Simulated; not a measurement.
# The cost of calculations on PbSi3O8

The system is a crystal of composition PbSi3O8. A relaxation of cell and atoms at the r²SCAN level (12 atoms, 6×6×4 k mesh) needed 3.2 min, on 2 threads of an Intel Xeon Platinum 8488C (Sapphire Rapids).

Starting cell: 12 atoms, space group P-4, edges of 5.256, 5.256 and 7.154 Å, angles of 90°, 16.47 Å³ per atom. Relaxation of cell and atoms, run with an electronic-structure code. Further output: fields on a grid. Settings: plane waves to 500 eV with PAW; a 6×6×4 k mesh; no spin polarisation. r²SCAN took 3.2 min on 2 threads of an Intel Xeon Platinum 8488C (Sapphire Rapids). Result: relaxed volume 16.01 Å³/atom, gap 2.93 eV.

Starting cell: 12 atoms, space group P-4, edges of 5.212, 5.212 and 7.004 Å, angles of 90°, 15.85 Å³ per atom. Relaxation of cell and atoms, run with an electronic-structure code. Settings: plane waves to 420 eV with PAW; an 8×8×6 k mesh; no spin polarisation. LDA took 15 min on 2 threads of an Intel Xeon at 2.5 GHz (Skylake/Cascade Lake). Result: relaxed volume 15.61 Å³/atom, gap 2.48 eV.

The r²SCAN run was launched with `dft run input.yaml --threads 2 --pin off --max-ram 5120MiB --backend cpu --events-out ev --progress --plain --runs-dir out`.

Each time is the wall time of a single run on a host shared with other jobs, which makes it rough. The times of the program are those of a development build of December 2026. Gaps are read on the k mesh, which can miss the band edges. The results hold for the settings shown, and need not be converged.
